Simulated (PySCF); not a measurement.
# The cost of calculations on C5H2BrFO2

C5H2BrFO2 (SMILES O=C(Br)c1cc(F)co1) has 11 atoms, and is taken here as neutral and with spin multiplicity 1. A TDDFT calculation at the PBE0/def2-SVPD level (226 basis functions) took 46 s in PySCF, on 1 thread of an Arm Neoverse V2. Every run below took under a minute.

Neighbour distances include: C–Br 1.96 Å, C–F 1.33 Å, C–O 1.19 to 1.35 Å, C–C 1.37 to 1.44 Å. TDDFT calculations with polarisability and fields on a grid, run with PySCF 2.14.0 (with in-house routines). Settings: density fitting. Hardware for each run: 1 thread of an Arm Neoverse V2.

| Method | Basis | Lowest singlet excitation (eV) | HOMO–LUMO gap (eV) | Wall time | Notes |
| --- | --- | --- | --- | --- | --- |
| PBE0 | def2-SVPD (226 functions) | 4.19 | 5.23 | 46 s | 6 singlets and 2 triplets |
| X3LYP | 6-311G** (200 functions) | 4.15 | 5.03 | 35 s | 3 singlets and 5 triplets |

No cost ratio is given, since the runs differ in settings.

Times are wall-clock times, each measured once on a shared host, where other jobs can slow it. Results belong to these settings; their convergence is not shown here.
